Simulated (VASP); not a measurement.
# C3H6O: results and run times by method

The system is a crystal of composition C3H6O. A run at the r²SCAN level (20 atoms, 7×7×3 k mesh) finished in 14 min in VASP, with 1 MPI rank on an Intel Xeon.

Cell: 20 atoms, space group Cmcm, edges of 4.236, 4.236 and 10.756 Å, angles of 90°, 90° and 79.5°, 9.49 Å³ per atom. Single points with forces and stress, run with VASP 6.6.1. Settings: a 7×7×3 k mesh; no spin polarisation. Hardware for each run: 1 MPI rank on an Intel Xeon.
- PBE (plane waves to 600 eV with PAW (C, H, O)): 4.6 min; gap 3.41 eV, pressure 1.1 GPa, largest force 0.455 eV/Å
- r²SCAN (plane waves to 580 eV with PAW (C, H, O); also field gradients): 14 min; gap 3.90 eV, pressure −1.1 GPa, largest force 0.164 eV/Å

No cost ratio is given, since the runs differ in settings. The time of r²SCAN includes a first step with PBE, which took 4.5 min.

Each step of the r²SCAN run was launched with `mpirun -np 1 vasp_std > vasp.out`.

Times are wall-clock times, each measured once on a shared host, where other jobs can slow it. Gaps are read on the k mesh, which can miss the band edges. Results belong to these settings; their convergence is not shown here.
